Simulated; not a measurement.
# How long does CCSD(T) take for CH4Si?

CH4Si has 6 atoms, and is taken here as neutral and with spin multiplicity 1. A run at the CCSD(T)/def2-TZVPP level (129 basis functions) took 15 s, on 4 threads of an Intel Xeon Platinum 8259CL (Cascade Lake).

Neighbour distances: Si–C 1.63 Å, Si–H 1.31 Å, C–H 0.88 to 1.29 Å. No bond of normal length joins CH3Si and H, which come within 1.88 Å. The geometry need not be a minimum. Single points with forces, computed with an electronic-structure code. Settings: def2-TZVPP (129 functions). Hardware for each run: 4 threads of an Intel Xeon Platinum 8259CL (Cascade Lake).

| Method | Energy (hartree) | Correlation energy (hartree) | HOMO–LUMO gap (eV) | Dipole (D) | Wall time | Notes |
| --- | --- | --- | --- | --- | --- | --- |
| BLYP-D4 | −329.83846 | – | – | 0.66 | 0.85 s |  |
| PBE-D4 | −329.64501 | – | – | 0.59 | 0.95 s |  |
| r²SCAN-D4 | −329.79689 | – | – | 0.64 | 1.4 s |  |
| B3LYP-D4 | −329.88568 | – | – | 0.69 | 1.1 s |  |
| PBE0-D4 | −329.67573 | – | 5.79 | 0.65 | 0.95 s |  |
| ωB97M-V | −329.79833 | – | – | 0.77 | 2.3 s |  |
| CCSD(T) | −329.31188 | −0.34298 | – | – | 15 s | 6 frozen orbitals |

On like hardware and at like settings, ωB97M-V took about 1.6 times as long as r²SCAN-D4, and CCSD(T) about 10 times. No ratio to r²SCAN-D4 is drawn for PBE0-D4, because of a very short run.

The CCSD(T) run was launched with `dft run in.yaml --threads 4 --pin off --events-out ev --progress --plain --max-ram 5222MiB`.

Each time is the wall time of a single run on a shared host, where other jobs can slow it. The program was a development build of December 2026, and later builds may differ in speed. Unless noted, its times include a search for a lower state from other starts. Results belong to these settings; their convergence is not shown here.
